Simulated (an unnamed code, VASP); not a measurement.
# The cost of calculations on In9Ga3P12

The system is an interface cell of composition In9Ga3P12. A run at the HSE06 level (24 atoms, 4×3×1 k mesh) took 23 s in the unnamed code, on one NVIDIA GB300 GPU and 8 threads of an Arm Neoverse V2.

Cell: 24 atoms, edges of 4.156, 5.878 and 24.271 Å, angles of 90°. Single points with forces, populations and analysis of states, run with the unnamed code. Settings: a 4×3×1 k mesh; no spin polarisation. Hardware for each run: one NVIDIA GB300 GPU and 8 threads of an Arm Neoverse V2.

| Method | Basis | Gap (eV) | Largest force (eV/Å) | Wall time |
| --- | --- | --- | --- | --- |
| r²SCAN | PAW, 500 eV | 0.96 | 0.045 | 3.2 s |
| HSE06 | PAW, 420 eV | 1.32 | 0.033 | 23 s |

No ratio is drawn from the two times, since the runs differ in settings.

The cell is the same as above. Single points with forces and stress, computed with VASP 6.6.1. Settings: no spin polarisation.

| Method | Basis | k mesh | Gap (eV) | Largest force (eV/Å) | Hardware | Notes |
| --- | --- | --- | --- | --- | --- | --- |
| PBEsol | PAW (Ga_d, In_d, P), 400 eV | 6×4×1 | 0.44 | 0.007 | 1 MPI rank, Intel Xeon (Emerald Rapids) | also fields on a grid |
| r²SCAN | PAW (Ga_d, In_d, P), 440 eV | 4×3×1 | 0.95 | 0.049 | 1 × NVIDIA H100 + 1 MPI rank, AMD EPYC 7R13 (Zen 3) |  |

The HSE06 run was launched with `dft run in.yaml --threads 8 --pin off --max-ram 118750MiB --runs-dir r --events-out ev --progress --plain --backend cuda --devices 0,`.

Each time is the wall time of a single run on a shared host, where other jobs can slow it. Other jobs may have used the GPU too. The unnamed code was a development build of December 2026, and later builds may differ in speed. Gaps lie between the cell's highest filled and lowest empty level on the k mesh. The results hold for the settings shown, and need not be converged.
